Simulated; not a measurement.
How long does CCSD(T) take for CH6OSi3?

CH6OSi3 has 11 atoms, and is taken here as neutral and with spin multiplicity 1. A run at the CCSD(T)/def2-TZVPP level (272 basis functions) finished in 3.0 min, on 4 threads of an Arm Neoverse V2. Every run below took under five minutes.

Neighbour distances: Si–Si 2.33 to 2.68 Å, Si–C 1.93 to 1.95 Å, C–O 1.19 Å, Si–H 1.48 to 1.75 Å. Single points, computed with an electronic-structure code. Hardware for each run: 4 threads of an Arm Neoverse V2.

Method      Basis                       Energy (hartree)  Correlation energy (hartree)  HOMO–LUMO gap (eV)  Dipole (D)  Wall time  Notes
LDA         def2-TZVPP (272 functions)  −981.00212        –                             1.90                –           1.4 s
BLYP-D4     def2-TZVPP (272 functions)  −985.38912        –                             1.98                –           2.3 s
B97M-V      def2-TZVPP (272 functions)  −985.15835        –                             2.38                –           11 s
r²SCAN-D4   def2-TZVPP (272 functions)  −985.26002        –                             2.26                2.49        5.5 s      also forces
HSE06-D4    def2-TZVPP (272 functions)  −984.88436        –                             3.15                –           4.6 s
PBE0-D4     def2-TZVPP (272 functions)  −984.90989        –                             3.91                –           4.1 s
r²SCAN0-D4  def2-TZVPP (272 functions)  −985.22373        –                             4.10                –           7.0 s
PBE-QIDH    def2-TZVPP (272 functions)  −984.61403        –                             –                   –           8.0 s      17 frozen orbitals
MP2         def2-QZVPP (504 functions)  −983.82135        −0.80482                      –                   –           35 s       17 frozen orbitals
RPA@PBE     def2-TZVPP (272 functions)  −984.22540        −1.32466                      –                   –           7.0 s      17 frozen orbitals
CCSD(T)     def2-TZVPP (272 functions)  −983.83162        −0.84666                      –                   –           3.0 min    17 frozen orbitals

At the same numerical settings on the same kind of machine, PBE-QIDH/def2-TZVPP took about 5.5 times as long as LDA/def2-TZVPP, RPA@PBE/def2-TZVPP about 4.8 times and CCSD(T)/def2-TZVPP about 120 times. No ratio to LDA/def2-TZVPP is drawn for r²SCAN-D4/def2-TZVPP or MP2/def2-QZVPP, since the runs differ in settings.

The CCSD(T)/def2-TZVPP run was launched with:
    dft run in.yaml --threads 4 --pin off --events-out ev --progress --plain --max-ram 10444MiB

Each time is the wall time of a single run on a shared host, where other jobs can slow it. The times of the program are those of a development build of December 2026. Unless noted, its times include a search for a lower state from other starts. The results hold for the settings shown, and need not be converged.
